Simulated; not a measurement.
# Timings for Li3Si6: PBE, CCSD(T) and more

Li3Si6 has 9 atoms, and is taken here as neutral and with spin multiplicity 2. A run at the CCSD(T)/def2-SVP level (135 basis functions) needed 14 s, on 4 threads of an AMD EPYC 9R45 (Zen 5), building on an earlier run. Every run below took under a minute.

Neighbour distances: Si–Si 2.28 to 2.75 Å, Li–Si 2.42 to 2.98 Å. Single points, run with an electronic-structure code. Settings: unrestricted; no search from other starts. Each run used 4 threads of an AMD EPYC 9R45 (Zen 5).

| Method | Basis | Energy (hartree) | Correlation energy (hartree) | Dipole (D) | Wall time | Notes |
| --- | --- | --- | --- | --- | --- | --- |
| BLYP-D4 | def2-TZVP (264 functions) | −1759.62704 | – | – | 3.9 s | started from an earlier run |
| PBE-D4 | def2-TZVP (264 functions) | −1758.72707 | – | 4.19 | 3.6 s | started from an earlier run; also forces |
| r²SCAN-D4 | def2-TZVP (264 functions) | −1759.47010 | – | – | 8.0 s | started from an earlier run |
| HF | STO-3G (69 functions) | −1735.67291 | – | – | 0.35 s |  |
| PBE0-D4 | def2-TZVP (264 functions) | −1758.87408 | – | – | 9.0 s | started from an earlier run |
| r²SCAN0-D4 | def2-TZVP (264 functions) | −1759.43543 | – | – | 14 s | started from an earlier run |
| r²SCANh-D4 | def2-TZVP (264 functions) | −1759.45574 | – | – | 12 s | started from an earlier run |
| MP2 | def2-TZVP (264 functions) | −1756.78912 | −0.85478 | – | 5.5 s | 30 frozen orbitals; started from an earlier run |
| CCSD(T) | def2-SVP (135 functions) | −1756.01043 | −0.68884 | – | 14 s | 30 frozen orbitals; started from an earlier run |

No ratio to PBE-D4/def2-TZVP is drawn for the higher levels, since the runs differ in settings.

The CCSD(T)/def2-SVP run was launched with `dft run in.yaml --threads 4 --pin off --events-out ev --progress --plain --max-ram 4787MiB`.

Times are wall-clock times, each measured once on a host shared with other jobs, which makes it rough. The program was a development build of December 2026, and later builds may differ in speed. Results belong to these settings; their convergence is not shown here.
